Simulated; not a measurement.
# Timings for Li3Pt: PBE and r²SCAN

The system is a crystal of composition Li3Pt. A relaxation of cell and atoms at the r²SCAN level (4 atoms, 14×14×14 k mesh) needed 40 s, on 1 thread of a virtual AMD Turin (Zen 5). Every run below took under a minute.

Starting cell: 4 atoms, space group Fm-3m, edges of 4.253 Å, angles of 60°, 13.60 Å³ per atom. Relaxations of cell and atoms, computed with an electronic-structure code. Settings: a 14×14×14 k mesh; no spin polarisation.
- PBE (plane waves to 420 eV with PAW): 15 s on 1 thread of an Arm Neoverse V1; relaxed volume 14.02 Å³/atom, no gap
- r²SCAN (plane waves to 500 eV with PAW): 40 s on 1 thread of a virtual AMD Turin (Zen 5); relaxed volume 13.71 Å³/atom, no gap

No cost ratio is given, since the runs differ in hardware and settings.

The r²SCAN run was launched with `dft run input.yaml --threads 1 --pin off --max-ram 3072MiB --backend cpu --events-out ev --progress --plain --runs-dir out`.

Each time is the wall time of a single run on a host shared with other jobs, which makes it rough. The program was a development build of December 2026, and later builds may differ in speed. The results hold for the settings shown, and need not be converged.
